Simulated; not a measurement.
# What PBE and B3LYP cost for CH4BCl3O

CH4BCl3O has 10 atoms, and is taken here as neutral and with spin multiplicity 1. A geometry optimisation at the B3LYP/def2-SVP level (116 basis functions) finished in 58 s, on 4 threads of an Intel Xeon Platinum 8259CL (Cascade Lake).

Neighbour distances at the start: B–Cl 1.75 to 1.83 Å, C–O 1.42 Å, O–H 0.98 Å, C–H 1.10 Å. No bond of normal length joins BCl3 and CH4O, which come within 2.57 Å. Geometry optimisation, computed with an electronic-structure code. Settings: def2-SVP (116 functions). B3LYP took 58 s on 4 threads of an Intel Xeon Platinum 8259CL (Cascade Lake). Result: energy −1520.81762 hartree, dipole 5.82 D.

Neighbour distances at the start: B–Cl 1.75 to 1.83 Å, C–O 1.42 Å, O–H 0.98 Å, C–H 1.11 to 1.12 Å. No bond of normal length joins BCl3 and CH4O, which come within 2.63 Å. Geometry optimisation, run with an electronic-structure code. Settings: def2-SVP (116 functions). PBE took 22 s on 2 threads of an Intel Xeon 6975P-C (Granite Rapids). Result: energy −1520.03305 hartree, dipole 5.54 D.

The B3LYP run was launched with `dft run input.yaml --threads 4 --pin off --max-ram 5120MiB --backend cpu --events-out ev --progress --plain --runs-dir out`.

Times are wall-clock times, each measured once on a shared host, where other jobs can slow it. The program was a development build of December 2026, and later builds may differ in speed. Unless noted, its times include a search for a lower state from other starts. The results hold for the settings shown, and need not be converged.
